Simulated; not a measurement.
# MgSiH3Br at 2 levels of theory: results, times and hardware

MgSiH3Br has 6 atoms, and is taken here with a charge of +1 and with spin multiplicity 2. A run at the MP2/def2-SVP level finished in 15 s, on 1 thread of an Arm Neoverse N1. Every run below took under five minutes.

Neighbour distances: Mg–Br 2.36 Å, Mg–Si 2.56 Å, Si–H 1.50 Å. Single point with forces, run with an electronic-structure code. Settings: def2-SVP; unrestricted. PBE0-D4 took 3.9 min on 1 thread of an Intel Xeon at 2.5 GHz (Skylake/Cascade Lake). Result: energy −3064.24769 hartree.

Another geometry was used too. Neighbour distances: Mg–Br 2.37 Å, Mg–Si 2.58 Å, Si–H 1.49 Å. Single point with forces, run with an electronic-structure code. Settings: def2-SVP; unrestricted. MP2 took 15 s on 1 thread of an Arm Neoverse N1. Result: energy −3062.33024 hartree, correlation energy −0.34885 hartree.

The MP2 run was launched with `dft run input.yaml --threads 1 --pin off --max-ram 2560MiB --backend cpu --events-out ev --progress --plain --runs-dir out`.

Each time is the wall time of a single run on a host shared with other jobs, which makes it rough. The program was a development build of December 2026, and later builds may differ in speed. Unless noted, its times include a search for a lower state from other starts. The results hold for the settings shown, and need not be converged.
